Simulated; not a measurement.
What PBE and CCSD(T) cost for B3As3

B3As3 has 6 atoms, and is taken here as neutral and with spin multiplicity 3, which need not be its ground state. A run at the CCSD(T)/def2-SVP level (138 basis functions) finished in 1.9 min, on 4 threads of an Arm Neoverse V2, building on an earlier run.

Neighbour distances: As–As 2.54 Å, B–As 1.97 to 2.30 Å, B–B 1.70 to 1.80 Å. Single points, computed with an electronic-structure code. Settings: unrestricted; no search from other starts; started from an earlier run. Hardware for each run: 4 threads of an Arm Neoverse V2.

Method     Basis                      Energy (hartree)  Correlation energy (hartree)  Wall time  Notes
PBE-D4     def2-TZVP (237 functions)  −6781.01471       –                             7.5 s
B97M-V     def2-TZVP (237 functions)  −6780.91148       –                             29 s
r²SCAN-D4  def2-TZVP (237 functions)  −6782.04981       –                             19 s
PBE0-D4    def2-TZVP (237 functions)  −6781.20850       –                             22 s
B2PLYP     def2-TZVP (237 functions)  −6780.91011       –                             19 s       30 frozen orbitals
MP2        def2-TZVP (237 functions)  −6777.61555       −1.07175                      13 s       30 frozen orbitals
CCSD(T)    def2-SVP (138 functions)   −6776.59072       −0.96489                      1.9 min    30 frozen orbitals

No ratio to PBE-D4/def2-TZVP is drawn for the higher levels, because of different settings or a start from an earlier run.

The CCSD(T)/def2-SVP run was launched with:
    dft run in.yaml --threads 4 --pin off --events-out ev --progress --plain --max-ram 4787MiB

Times are wall-clock times, each measured once on a host shared with other jobs, which makes it rough. The program was a development build of December 2026, and later builds may differ in speed. Results belong to these settings; their convergence is not shown here.
